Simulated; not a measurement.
# Timings for B2H2O2: HF and r²SCAN

B2H2O2 (SMILES OB1BO1) has 6 atoms, and is taken here as neutral and with spin multiplicity 1. A run at the r²SCAN-D4/def2-SVP level (66 basis functions) needed 1.6 s, on 2 threads of an Intel Xeon at 2.5 GHz (Skylake/Cascade Lake). Every run below took under ten seconds.

Neighbour distances: B–O 1.33 to 1.42 Å, B–B 1.54 Å, O–H 0.96 Å, B–H 1.16 Å. Single points, run with an electronic-structure code. Each run used 2 threads of an Intel Xeon at 2.5 GHz (Skylake/Cascade Lake).
- r²SCAN-D4 (def2-SVP, 66 functions; no search from other starts): 1.6 s; energy −201.14957 hartree
- HF (STO-3G, 22 functions): 0.23 s; energy −197.65428 hartree

No ratio is drawn from the two times, since the runs differ in settings.

The r²SCAN-D4/def2-SVP run was launched with `dft run input.yaml --threads 2 --pin off --max-ram 4350MiB --events-out events.jsonl --progress --plain --runs-dir runs`.

Each time is the wall time of a single run on a host shared with other jobs, which makes it rough. The times of the program are those of a development build of December 2026. Unless noted, its times include a search for a lower state from other starts. Results belong to these settings; their convergence is not shown here.
